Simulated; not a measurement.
# Cd4Te3Se: results and run times by method

The system is a crystal of composition Cd4Te3Se. A run at the r²SCAN level (8 atoms, 8×8×4 k mesh) needed 4.1 min, on 1 thread of an Intel Xeon Platinum 8488C (Sapphire Rapids), building on an earlier run.

Cell: 8 atoms, space group P-4m2, edges of 4.611, 4.611 and 12.992 Å, angles of 90°, 34.53 Å³ per atom. Single points, run with an electronic-structure code. Settings: no spin polarisation.
- LDA (plane waves to 420 eV with PAW; 8×8×4 mesh; also forces, stress, bands on a path, DOS, Bader charges, populations and fields on a grid): 6.7 min on 1 thread of an Intel Xeon Platinum 8488C (Sapphire Rapids); gap 0.23 eV, pressure −3.7 GPa, largest force 0.023 eV/Å
- PBE (plane waves to 420 eV with PAW; 4×4×2 mesh; also forces and stress): 9.1 s on 4 threads of an Arm Neoverse N1; gap 0.47 eV, pressure 0.1 GPa, largest force 0.004 eV/Å
- r²SCAN (plane waves to 500 eV with PAW; 8×8×4 mesh; started from an earlier run; also bands on a path): 4.1 min on 1 thread of an Intel Xeon Platinum 8488C (Sapphire Rapids); gap 0.96 eV

No ratio to PBE is drawn for r²SCAN, since the runs differ in hardware and settings.

The r²SCAN run was launched with `dft run input.yaml --threads 1 --pin off --max-ram 2560MiB --backend cpu --events-out ev --progress --plain --runs-dir out`.

Times are wall-clock times, each measured once on a shared host, where other jobs can slow it. The times of the program are those of a development build of December 2026. Gaps are read on the k mesh, which can miss the band edges. Results belong to these settings; their convergence is not shown here.
